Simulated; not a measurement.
# How long does CCSD(T) take for C4H6OSSi?

C4H6OSSi (SMILES [SiH3]c1ccc(S)o1) has 13 atoms, and is taken here as neutral and with spin multiplicity 1. A run at the CCSD(T)/def2-SVP level (136 basis functions) finished in 14 s, on 2 threads of an Intel Xeon 6975P-C (Granite Rapids). Every run below took under a minute.

Neighbour distances include: C–S 1.76 Å, Si–C 1.87 Å, C–O 1.35 to 1.39 Å, C–C 1.37 to 1.43 Å. Single points, run with an electronic-structure code. Each run used 2 threads of an Intel Xeon 6975P-C (Granite Rapids).

| Method | Basis | Energy (hartree) | Correlation energy (hartree) | Wall time | Notes |
| --- | --- | --- | --- | --- | --- |
| MP2 | def2-TZVPP (323 functions) | −917.52588 | −1.16315 | 14 s | 15 frozen orbitals |
| CCSD(T) | def2-SVP (136 functions) | −916.88826 | −1.02783 | 14 s | 15 frozen orbitals |

No ratio is drawn from the two times, since the runs differ in settings.

Another geometry was used too. Neighbour distances include: C–S 1.75 Å, Si–C 1.87 Å, C–O 1.34 to 1.36 Å, C–C 1.37 to 1.41 Å. Single point, run with an electronic-structure code. Settings: def2-SVP (136 functions); no search from other starts. r²SCAN-D4 took 1.7 s on 2 threads of an Intel Xeon 6975P-C (Granite Rapids). Result: energy −918.34402 hartree, HOMO–LUMO gap 4.32 eV.

The CCSD(T)/def2-SVP run was launched with `dft run input.yaml --threads 2 --pin off --max-ram 5220MiB --events-out events.jsonl --progress --plain --runs-dir runs`.

Each time is the wall time of a single run on a shared host, where other jobs can slow it. The times of the program are those of a development build of December 2026. Unless noted, its times include a search for a lower state from other starts. Results belong to these settings; their convergence is not shown here.
